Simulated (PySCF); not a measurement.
# The cost of calculations on C3H6B2Cl2F2

C3H6B2Cl2F2 (SMILES CCC(B(F)F)B(Cl)Cl) has 15 atoms, and is taken here as neutral and with spin multiplicity 1. An NMR calculation at the PBE0/pcSseg-1 level (197 basis functions) took 34 s in PySCF, on 1 thread of an AMD EPYC 7R43 (Zen 3).

Neighbour distances include: B–Cl 1.75 Å, B–F 1.32 Å, C–C 1.52 to 1.54 Å, B–C 1.56 to 1.57 Å. NMR calculations, computed with PySCF 2.14.0 (with in-house routines). Settings: pcSseg-1 (197 functions); density fitting. Each run used 1 thread of an AMD EPYC 7R43 (Zen 3).
- PBE0 (also field gradients): 34 s; mean C shielding 156.6 ppm, mean H shielding 29.88 ppm, HOMO–LUMO gap 7.30 eV
- mPW1PW91: 35 s; mean C shielding 155.9 ppm, mean H shielding 29.94 ppm, HOMO–LUMO gap 7.33 eV

No ratio is drawn from the two times, since the runs differ in settings.

Times are wall-clock times, each measured once on a host shared with other jobs, which makes it rough. The results hold for the settings shown, and need not be converged.
